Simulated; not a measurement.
# The cost of calculations on C2H12N4Ti

C2H12N4Ti has 19 atoms, and is taken here as neutral and with spin multiplicity 1. A run at the ωB97M-V/def2-TZVPP level (418 basis functions) finished in 18 s, on 8 threads of an Intel Xeon Platinum 8259CL (Cascade Lake). Every run below took under five minutes.

Neighbour distances at the start include: Ti–N 1.86 to 1.88 Å, Ti–C 2.82 to 2.92 Å, C–N 1.44 to 1.45 Å, N–H 1.02 Å. Geometry optimisation, computed with an electronic-structure code. Settings: def2-TZVP (303 functions). PBE0-D4 took 2.2 min on one NVIDIA H100 GPU and 4 threads of an AMD EPYC 7R13 (Zen 3). Result: energy −1151.60242 hartree, dipole 0.38 D.

Another geometry was used too. Neighbour distances include: Ti–N 1.86 to 1.88 Å, Ti–C 2.81 to 2.90 Å, C–N 1.44 to 1.45 Å, N–H 1.02 Å. Single point with forces, computed with an electronic-structure code. Settings: def2-TZVPP (418 functions). ωB97M-V took 18 s on 8 threads of an Intel Xeon Platinum 8259CL (Cascade Lake). Result: energy −1151.93862 hartree, dipole 0.49 D.

The ωB97M-V/def2-TZVPP run was launched with `dft run input.yaml --threads 8 --pin off --max-ram 18432MiB --backend cpu --events-out ev --progress --plain --runs-dir out`.

Each time is the wall time of a single run on a host shared with other jobs, which makes it rough. Other jobs may have used the GPU too. The times of the program are those of a development build of December 2026. Unless noted, its times include a search for a lower state from other starts. The results hold for the settings shown, and need not be converged.
